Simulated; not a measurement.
# How long does PBE0 take for GaSiNH7Cl?

GaSiNH7Cl has 11 atoms, and is taken here as neutral and with spin multiplicity 1. A geometry optimisation at the PBE0/def2-SVP level (117 basis functions) needed 24 s, on 4 threads of an Arm Neoverse V2.

Neighbour distances at the start include: Ga–Cl 2.22 Å, Si–N 1.75 Å, Ga–H 1.56 Å, Si–H 1.49 to 1.50 Å. No bond of normal length joins GaH2Cl and SiNH5, which come within 2.57 Å. Geometry optimisation, run with an electronic-structure code. Settings: def2-SVP (117 functions). PBE0 took 24 s on 4 threads of an Arm Neoverse V2. Result: energy −2732.46720 hartree, dipole 5.38 D.

Neighbour distances at the start include: Ga–Cl 2.17 Å, Si–N 1.74 Å, Ga–H 1.56 to 1.57 Å, Si–H 1.48 to 1.49 Å. No bond of normal length joins GaH2Cl and SiNH5, which come within 1.88 Å. Geometry optimisation, run with an electronic-structure code. Settings: def2-SVP (117 functions). HF took 35 s on 2 threads of an Arm Neoverse V1. Result: energy −2729.77156 hartree, dipole 5.79 D.

The PBE0 run was launched with `dft run input.yaml --threads 4 --pin off --max-ram 5120MiB --backend cpu --events-out ev --progress --plain --runs-dir out`.

Each time is the wall time of a single run on a host shared with other jobs, which makes it rough. The program was a development build of December 2026, and later builds may differ in speed. Unless noted, its times include a search for a lower state from other starts. The results hold for the settings shown, and need not be converged.
